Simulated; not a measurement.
# What HF and r²SCAN cost for C5H3ClN2

C5H3ClN2 (SMILES C#Cn1cncc1Cl) has 11 atoms, and is taken here as neutral and with spin multiplicity 1. A run at the r²SCAN-D4/def2-SVP level (131 basis functions) needed 1.7 s, on 2 threads of an Intel Xeon 6975P-C (Granite Rapids). Every run below took under ten seconds.

Neighbour distances: C–Cl 1.71 Å, C–N 1.30 to 1.38 Å, C–C 1.20 to 1.37 Å, C–H 1.05 to 1.07 Å. Single points, computed with an electronic-structure code. Hardware for each run: 2 threads of an Intel Xeon 6975P-C (Granite Rapids).

| Method | Basis | Energy (hartree) | HOMO–LUMO gap (eV) | Wall time | Notes |
| --- | --- | --- | --- | --- | --- |
| r²SCAN-D4 | def2-SVP (131 functions) | −761.37332 | 4.66 | 1.7 s | no search from other starts |
| HF | STO-3G (47 functions) | −750.69193 | – | 0.25 s |  |

No cost ratio is given, since the runs differ in settings.

The r²SCAN-D4/def2-SVP run was launched with `dft run input.yaml --threads 2 --pin off --max-ram 5220MiB --events-out events.jsonl --progress --plain --runs-dir runs`.

Each time is the wall time of a single run on a host shared with other jobs, which makes it rough. The program was a development build of December 2026, and later builds may differ in speed. Unless noted, its times include a search for a lower state from other starts. Results belong to these settings; their convergence is not shown here.
